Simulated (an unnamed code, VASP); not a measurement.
What HSE06 cost for Zn8Se8

The system is a slab of composition Zn8Se8. A run at the HSE06 level (16 atoms, 3×4×1 k mesh) took 16 s in the unnamed code, on one NVIDIA GB200 GPU and 8 threads of an Arm Neoverse V2.

Cell: 16 atoms, edges of 6.532, 3.977 and 24.479 Å, angles of 90°. Single point with forces, populations and analysis of states, run with the unnamed code. Settings: plane waves to 420 eV with PAW; a 3×4×1 k mesh; no spin polarisation. HSE06 took 16 s on one NVIDIA GB200 GPU and 8 threads of an Arm Neoverse V2. Result: gap 2.74 eV, largest force 0.161 eV/Å.

The cell is the same as above. Single point with forces and stress, run with VASP 6.6.1. Settings: plane waves to 400 eV with PAW (Se, Zn); a 4×6×1 k mesh; no spin polarisation. PBEsol result: gap 1.60 eV, largest force 0.037 eV/Å.

The HSE06 run was launched with:
    dft run in.yaml --threads 8 --pin off --max-ram 118750MiB --runs-dir r --events-out ev --progress --plain --backend cuda --devices 0, --max-vram 170GiB

Times are wall-clock times, each measured once on a shared host, where other jobs can slow it. Other jobs may have used the GPU too. The times of the unnamed code are those of a development build of December 2026. Gaps lie between the cell's highest filled and lowest empty level on the k mesh. The results hold for the settings shown, and need not be converged.
